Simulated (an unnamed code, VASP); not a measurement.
# CaMgO2: results and run times by method

The system is a periodic cell of composition CaMgO2. A run at the HSE06 level (64 atoms, 1×1×1 k mesh) needed 15 min in VASP, on one NVIDIA H100 GPU and 4 MPI ranks on an AMD EPYC 7R13 (Zen 3).

Cell: 64 atoms, space group P1, edges of 9.049 Å, angles of 90°, 11.58 Å³ per atom. Single point with forces and stress, computed with VASP 6.6.1. Settings: plane waves to 520 eV with PAW (Ca_sv, Mg, O); a 1×1×1 k mesh; no spin polarisation. HSE06 (PRECFOCK = Fast) took 15 min on one NVIDIA H100 GPU and 4 MPI ranks on an AMD EPYC 7R13 (Zen 3). Result: gap 5.78 eV, pressure 1.7 GPa, largest force 0.192 eV/Å.

The time of HSE06 includes a first step with PBE, which took 3.9 min. A busy host probably lengthened the run of HSE06.

Starting cell: 64 atoms, space group P1, edges of 8.982 Å, angles of 90°, 11.32 Å³ per atom. Relaxation of the atoms and part of the cell, computed with the unnamed code. Further output: populations. Settings: plane waves to 420 eV with PAW; a 1×1×1 shifted k mesh; no spin polarisation; symmetry off; PBEsol. Result: relaxed volume 11.58 Å³/atom, gap 5.02 eV.

Each step of the HSE06 run was launched with `mpirun -np 4 vasp_gam > vasp.out`.

Times are wall-clock times, each measured once on a shared host, where other jobs can slow it. Other jobs may have used the GPU too. Gaps are read on the k mesh, which can miss the band edges. The 1×1×1 mesh is coarse, and a denser one would cost more. Results belong to these settings; their convergence is not shown here.
